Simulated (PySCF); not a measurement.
# How long does B3LYP take for C4H5OP?

C4H5OP (SMILES O=C=PC1CC1) has 11 atoms, and is taken here as neutral and with spin multiplicity 1. A TDDFT calculation at the B3LYP/def2-SVPD level (167 basis functions) needed 17 s in PySCF, on 1 thread of an Arm Neoverse V1. Every run below took under a minute.

Neighbour distances: C–P 1.65 to 1.85 Å, C–O 1.20 Å, C–C 1.48 to 1.55 Å, C–H 1.09 to 1.14 Å. TDDFT calculation with polarisability and fields on a grid, computed with PySCF 2.14.0 (with in-house routines). Settings: def2-SVPD (167 functions); density fitting. B3LYP (5 singlets and 2 triplets) took 17 s on 1 thread of an Arm Neoverse V1. Result: lowest singlet excitation 2.40 eV, HOMO–LUMO gap 3.87 eV.

The geometry is the same as above. NMR calculation with field gradients, a triplet excitation and fields on a grid, computed with PySCF 2.14.0 (with in-house routines). Settings: pcSseg-1 (134 functions); density fitting. PBE0 took 16 s on 1 thread of an Arm Neoverse V1. Result: mean C shielding 115.1 ppm, mean H shielding 30.04 ppm, HOMO–LUMO gap 4.30 eV.

Each time is the wall time of a single run on a shared host, where other jobs can slow it. Results belong to these settings; their convergence is not shown here.
